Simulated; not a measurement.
# The cost of calculations on C4H12N2Si

C4H12N2Si has 19 atoms, and is taken here with a charge of +1 and with spin multiplicity 2. A run at the CCSD(T)/def2-TZVPP level (396 basis functions) finished in 5.2 min, on one NVIDIA H100 GPU and 2 threads of an AMD EPYC 7R13 (Zen 3).

Neighbour distances: Si–N 1.73 Å, C–N 1.44 to 1.45 Å, C–H 1.09 to 1.10 Å. Single points, run with an electronic-structure code. Settings: unrestricted. Each one ran with one NVIDIA H100 GPU and 2 threads of an AMD EPYC 7R13 (Zen 3).

| Method | Basis | Energy (hartree) | Correlation energy (hartree) | Wall time | Notes |
| --- | --- | --- | --- | --- | --- |
| PBE-D4 | def2-TZVPP (396 functions) | −557.99690 | – | 7.0 s |  |
| r²SCAN-D4 | def2-TZVPP (396 functions) | −558.29946 | – | 15 s |  |
| B3LYP-D4 | def2-TZVPP (396 functions) | −558.53739 | – | 8.5 s |  |
| PBE0-D4 | def2-TZVPP (396 functions) | −558.04617 | – | 14 s |  |
| ωB97M-V | def2-TZVPP (396 functions) | −558.31985 | – | 14 s |  |
| B2PLYP | def2-TZVPP (396 functions) | −558.11772 | – | 17 s | 11 frozen orbitals |
| MP2 | def2-QZVPP (772 functions) | −557.41889 | −1.26039 | 44 s | 11 frozen orbitals |
| CCSD(T) | def2-TZVPP (396 functions) | −557.46321 | −1.32647 | 5.2 min | 11 frozen orbitals |

No ratio to PBE-D4/def2-TZVPP is drawn for the higher levels, because of different settings or searches for a lower state. ⟨S²⟩ of the unrestricted determinant reaches 0.98, against 0.75 for a pure spin state. The T1 diagnostic reaches 0.053, so coupled cluster is less dependable here than usual. A busy host probably lengthened the run of r²SCAN-D4/def2-TZVPP.

The CCSD(T)/def2-TZVPP run was launched with `dft run in.yaml --threads 2 --pin off --events-out ev --progress --plain --max-ram 32768MiB --backend cuda --devices 0, --max-vram 18GiB`.

Times are wall-clock times, each measured once on a shared host, where other jobs can slow it. Other jobs may have used the GPU too. The times of the program are those of a development build of December 2026. Unless noted, its times include a search for a lower state from other starts. The results hold for the settings shown, and need not be converged.
